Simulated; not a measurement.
# Timings for Ge2Si2H10: r²SCAN, CCSD(T) and more

Ge2Si2H10 (SMILES [SiH3][SiH]([GeH3])[GeH3]) has 14 atoms, and is taken here as neutral and with spin multiplicity 1. A run at the CCSD(T)/def2-SVP level (150 basis functions) finished in 78 s, on 2 threads of an Intel Xeon at 2.5 GHz (Skylake/Cascade Lake). Every run below took under five minutes.

Neighbour distances: Ge–Si 2.40 Å, Si–Si 2.35 Å, Ge–H 1.54 Å, Si–H 1.49 to 1.50 Å. Single points, run with an electronic-structure code. Hardware for each run: 2 threads of an Intel Xeon at 2.5 GHz (Skylake/Cascade Lake).
- MP2 (def2-TZVPP, 320 functions; 28 frozen orbitals): 35 s; energy −4735.22357 hartree, correlation energy −0.78688 hartree
- CCSD(T) (def2-SVP, 150 functions; 28 frozen orbitals): 78 s; energy −4734.46688 hartree, correlation energy −0.76308 hartree

No ratio is drawn from the two times, since the runs differ in settings.

Another geometry was used too. Neighbour distances: Ge–Si 2.35 Å, Si–Si 2.33 Å, Ge–H 1.50 Å, Si–H 1.46 to 1.47 Å. Single point, computed with an electronic-structure code. Settings: def2-SVP (150 functions); no search from other starts. r²SCAN-D4 took 6.0 s on 2 threads of an Intel Xeon at 2.5 GHz (Skylake/Cascade Lake). Result: energy −4738.21951 hartree, HOMO–LUMO gap 6.54 eV.

The CCSD(T)/def2-SVP run was launched with `dft run input.yaml --threads 2 --pin off --max-ram 5220MiB --events-out events.jsonl --progress --plain --runs-dir runs`.

Times are wall-clock times, each measured once on a shared host, where other jobs can slow it. The times of the program are those of a development build of December 2026. Unless noted, its times include a search for a lower state from other starts. Results belong to these settings; their convergence is not shown here.
